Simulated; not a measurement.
# ZnGeSi2H2 at 2 levels of theory: results, times and hardware

ZnGeSi2H2 (SMILES [Si]1[SiH]=[GeH][Zn]1) has 6 atoms, and is taken here as neutral and with spin multiplicity 1. A run at the r²SCAN-D4/def2-SVP level (109 basis functions) needed 3.3 s, on 2 threads of an Arm Neoverse V2. Every run below took under ten seconds.

Neighbour distances include: Zn–Ge 2.40 Å, Ge–Si 2.40 Å, Zn–Si 2.56 Å, Si–Si 2.19 Å. Single points, computed with an electronic-structure code. Each run used 2 threads of an Arm Neoverse V2.

| Method | Basis | Energy (hartree) | HOMO–LUMO gap (eV) | Wall time | Notes |
| --- | --- | --- | --- | --- | --- |
| r²SCAN-D4 | def2-SVP (109 functions) | −4435.73517 | 1.18 | 3.3 s | no search from other starts |
| HF | STO-3G (56 functions) | −4381.22750 | – | 4.5 s |  |

No cost ratio is given, since the runs differ in settings.

The r²SCAN-D4/def2-SVP run was launched with `dft run input.yaml --threads 2 --pin off --max-ram 4350MiB --events-out events.jsonl --progress --plain --runs-dir runs`.

Each time is the wall time of a single run on a host shared with other jobs, which makes it rough. The program was a development build of December 2026, and later builds may differ in speed. Unless noted, its times include a search for a lower state from other starts. The results hold for the settings shown, and need not be converged.
